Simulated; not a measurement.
# C4H15GeNSi: results and run times by method

C4H15GeNSi (SMILES C[SiH2][N]([GeH3])C(C)C) has 22 atoms, and is taken here as neutral and with spin multiplicity 1. A run at the CCSD(T)/def2-TZVPP level (455 basis functions) finished in 52 s, on one NVIDIA H100 GPU and 4 threads of an AMD EPYC 7R13 (Zen 3). Every run below took under a minute.

Neighbour distances include: Ge–N 1.84 Å, Si–N 1.73 Å, Si–C 1.87 Å, C–N 1.47 Å. Single points, run with an electronic-structure code. Settings: def2-TZVPP (455 functions). Hardware for each run: one NVIDIA H100 GPU and 4 threads of an AMD EPYC 7R13 (Zen 3).

| Method | Energy (hartree) | Correlation energy (hartree) | HOMO–LUMO gap (eV) | Dipole (D) | Wall time | Notes |
| --- | --- | --- | --- | --- | --- | --- |
| LDA | −2576.50152 | – | 4.78 | – | 2.9 s |  |
| BLYP-D4 | −2582.78202 | – | 4.98 | – | 2.7 s |  |
| B97M-V | −2582.36587 | – | 5.54 | – | 3.4 s |  |
| r²SCAN-D4 | −2582.66064 | – | 5.56 | 1.06 | 3.7 s | also forces |
| HSE06-D4 | −2582.16892 | – | 6.31 | – | 4.0 s |  |
| PBE0-D4 | −2582.19013 | – | 7.08 | – | 2.6 s |  |
| ωB97X-V | −2582.53463 | – | 11.39 | – | 4.2 s |  |
| B2PLYP | −2582.12963 | – | – | – | 3.7 s | 19 frozen orbitals |
| CCSD(T) | −2580.52538 | −1.44679 | – | – | 52 s | 19 frozen orbitals |

No ratio to LDA is drawn for the higher levels, because of different settings or a GPU on a shared host.

The CCSD(T) run was launched with `dft run in.yaml --threads 4 --pin off --events-out ev --progress --plain --max-ram 66560MiB --backend cuda --devices 0, --max-vram 37GiB`.

Times are wall-clock times, each measured once on a shared host, where other jobs can slow it. Other jobs may have used the GPU too. The times of the program are those of a development build of December 2026. Unless noted, its times include a search for a lower state from other starts. The results hold for the settings shown, and need not be converged.
